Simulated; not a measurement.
# Timings for CH2FSi: PBE, CCSD(T) and more

CH2FSi has 5 atoms, and is taken here with a charge of −1 and with spin multiplicity 1. A run at the CCSD(T)/def2-TZVPPD level (159 basis functions) took 8.0 s, on 2 threads of an Intel Xeon 6975P-C (Granite Rapids). Every run below took under ten seconds.

Neighbour distances: Si–F 1.64 Å, Si–C 1.68 Å, Si–H 1.52 Å, C–H 1.10 Å. Single points, computed with an electronic-structure code. Settings: def2-TZVPPD (159 functions). Each run used 2 threads of an Intel Xeon 6975P-C (Granite Rapids).
- PBE-D4: 0.70 s; energy −428.40128 hartree
- r²SCAN-D4: 1.2 s; energy −428.60020 hartree
- B3LYP-D4: 1.0 s; energy −428.72194 hartree
- PBE0-D4: 0.90 s; energy −428.42234 hartree, HOMO–LUMO gap 4.52 eV
- ωB97M-V: 2.6 s; energy −428.62578 hartree
- CCSD(T) (7 frozen orbitals): 8.0 s; energy −428.01167 hartree, correlation energy −0.59963 hartree

On like hardware and at like settings, ωB97M-V took about 2.2 times as long as r²SCAN-D4, and CCSD(T) about 6.7 times. No ratio to r²SCAN-D4 is drawn for PBE0-D4, because of a very short run.

The CCSD(T) run was launched with `dft run in.yaml --threads 2 --pin off --events-out ev --progress --plain --max-ram 4352MiB`.

Each time is the wall time of a single run on a shared host, where other jobs can slow it. The program was a development build of December 2026, and later builds may differ in speed. Unless noted, its times include a search for a lower state from other starts. Results belong to these settings; their convergence is not shown here.
